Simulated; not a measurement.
# Timings for CH5OSn: B97M-V and RPA@PBE

CH5OSn has 8 atoms, and is taken here with a charge of −1 and with spin multiplicity 1. A run at the RPA@PBE/def2-mTZVPP level (104 basis functions) finished in 1.4 s, on 4 threads of an Arm Neoverse V2.

Neighbour distances include: Sn–O 1.98 Å, Sn–C 2.16 Å, Sn–H 1.73 Å, O–H 0.96 Å. Single points, computed with an electronic-structure code. Settings: def2-mTZVPP (104 functions); core potential. Each run used 4 threads of an Arm Neoverse V2.

| Method | Energy (hartree) | Correlation energy (hartree) | Wall time | Notes |
| --- | --- | --- | --- | --- |
| B97M-V | −330.67158 | – | 2.7 s |  |
| RPA@PBE | −329.83861 | −0.86087 | 1.4 s | 6 frozen orbitals |

With matching settings and hardware, RPA@PBE took about 0.53 times as long as B97M-V. A ratio under one can come from fewer iterations or a quieter host.

The RPA@PBE run was launched with `dft run in.yaml --threads 4 --pin off --events-out ev --progress --plain --max-ram 10444MiB`.

Each time is the wall time of a single run on a shared host, where other jobs can slow it. The times of the program are those of a development build of December 2026. Unless noted, its times include a search for a lower state from other starts. Results belong to these settings; their convergence is not shown here.
